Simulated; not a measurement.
# Timings for CH9AlOSi2: PBE and B3LYP

CH9AlOSi2 has 14 atoms, and is taken here as neutral and with spin multiplicity 1. A geometry optimisation at the B3LYP-D4/def2-SVP level (127 basis functions) finished in 73 s, on 2 threads of an Arm Neoverse V1. Every run below took under five minutes.

Neighbour distances at the start include: Si–Si 2.77 Å, Al–Si 2.36 Å, Si–O 1.69 to 1.79 Å, Si–C 1.80 Å. Geometry optimisations, run with an electronic-structure code. Settings: def2-SVP (127 functions).

| Method | Energy (hartree) | Dipole (D) | Wall time | Hardware |
| --- | --- | --- | --- | --- |
| PBE-D4 | −939.27653 | 1.03 | 29 s | 4 threads, Arm Neoverse V2 |
| B3LYP-D4 | −939.95116 | 0.94 | 73 s | 2 threads, Arm Neoverse V1 |

No cost ratio is given, since the runs differ in hardware and settings.

The B3LYP-D4 run was launched with `dft run input.yaml --threads 2 --pin off --max-ram 3072MiB --backend cpu --events-out ev --progress --plain --runs-dir out`.

Times are wall-clock times, each measured once on a shared host, where other jobs can slow it. The times of the program are those of a development build of December 2026. Unless noted, its times include a search for a lower state from other starts. Results belong to these settings; their convergence is not shown here.
